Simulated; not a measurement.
YIrSi3: results and run times by method

The system is a crystal of composition YIrSi3. A run at the r²SCAN level (5 atoms, 10×10×10 k mesh) took 2.9 s, on 8 threads of an AMD EPYC 9R45 (Zen 5).

Cell: 5 atoms, space group I4mm, edges of 5.714 Å, angles of 137.1°, 137.1° and 62.2°, 17.06 Å³ per atom. Single points with forces and stress, computed with an electronic-structure code. Settings: no spin polarisation.

Method  Basis        k mesh    Gap (eV)  Pressure (GPa)  Largest force (eV/Å)  Wall time  Hardware
PBE     PAW, 420 eV  9×9×9     none      1.7             0.079                 11 s       2 threads, Intel Xeon at 2.7 GHz
PBEsol  PAW, 420 eV  10×10×10  none      −2.2            0.081                 2.8 s      8 threads, Intel Xeon 6975P-C (Granite Rapids)
r²SCAN  PAW, 500 eV  10×10×10  none      −0.2            0.068                 2.9 s      8 threads, AMD EPYC 9R45 (Zen 5)

No ratio to PBE is drawn for r²SCAN, since the runs differ in hardware and settings.

The r²SCAN run was launched with:
    dft run input.yaml --threads 8 --pin off --max-ram 15360MiB --backend cpu --events-out ev --progress --plain --runs-dir out

Each time is the wall time of a single run on a host shared with other jobs, which makes it rough. The program was a development build of December 2026, and later builds may differ in speed. The results hold for the settings shown, and need not be converged.
